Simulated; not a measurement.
# How long does r²SCAN take for TiMoSi4?

The system is a crystal of composition TiMoSi4. A run at the r²SCAN level (6 atoms, 10×10×10 k mesh) needed 10 min, on 1 thread of an Intel Xeon at 2.5 GHz (Skylake/Cascade Lake).

Cell: 6 atoms, space group F222, edges of 5.958, 4.881 and 4.761 Å, angles of 76.3°, 52.8° and 50.9°, 13.87 Å³ per atom. Single points with forces and stress, run with an electronic-structure code. Settings: no spin polarisation.
- PBE (plane waves to 420 eV with PAW; 6×6×6 mesh): 3.0 s on 4 threads of an Arm Neoverse V1; no gap, pressure 0.0 GPa, largest force 0.040 eV/Å
- PBEsol (plane waves to 420 eV with PAW; 10×10×10 mesh; also bands on a path, DOS, Bader charges, populations and fields on a grid): 63 s on 4 threads of an Arm Neoverse V1; no gap, pressure −4.4 GPa, largest force 0.028 eV/Å
- r²SCAN (plane waves to 500 eV with PAW; 10×10×10 mesh; also bands on a path, DOS, Bader charges, populations and fields on a grid): 10 min on 1 thread of an Intel Xeon at 2.5 GHz (Skylake/Cascade Lake); no gap, pressure −2.9 GPa, largest force 0.089 eV/Å

No ratio to PBE is drawn for r²SCAN, since the runs differ in hardware and settings.

The r²SCAN run was launched with `dft run input.yaml --threads 1 --pin off --max-ram 2560MiB --backend cpu --events-out ev --progress --plain --runs-dir out`.

Each time is the wall time of a single run on a host shared with other jobs, which makes it rough. The program was a development build of December 2026, and later builds may differ in speed. The results hold for the settings shown, and need not be converged.
